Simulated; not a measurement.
# C2H11PSi3: results and run times by method

C2H11PSi3 has 17 atoms, and is taken here as neutral and with spin multiplicity 1. A run at the CCSD(T)/def2-SVP level (155 basis functions) needed 23 s, on 4 threads of an Arm Neoverse V1.

Neighbour distances include: Si–P 2.26 to 2.29 Å, Si–Si 2.75 Å, Si–C 1.90 Å, C–C 1.52 Å. Single points, run with an electronic-structure code. Each one ran with 4 threads of an Arm Neoverse V1.
- MP2 (def2-TZVPP, 384 functions; 22 frozen orbitals): 14 s; energy −1290.64500 hartree, correlation energy −0.88020 hartree
- CCSD(T) (def2-SVP, 155 functions; 22 frozen orbitals): 23 s; energy −1290.07615 hartree, correlation energy −0.82304 hartree

No ratio is drawn from the two times, since the runs differ in settings.

The CCSD(T)/def2-SVP run was launched with `dft run input.yaml --threads 4 --pin off --max-ram 7830MiB --events-out events.jsonl --progress --plain --runs-dir runs`.

Times are wall-clock times, each measured once on a shared host, where other jobs can slow it. The times of the program are those of a development build of December 2026. Unless noted, its times include a search for a lower state from other starts. Results belong to these settings; their convergence is not shown here.
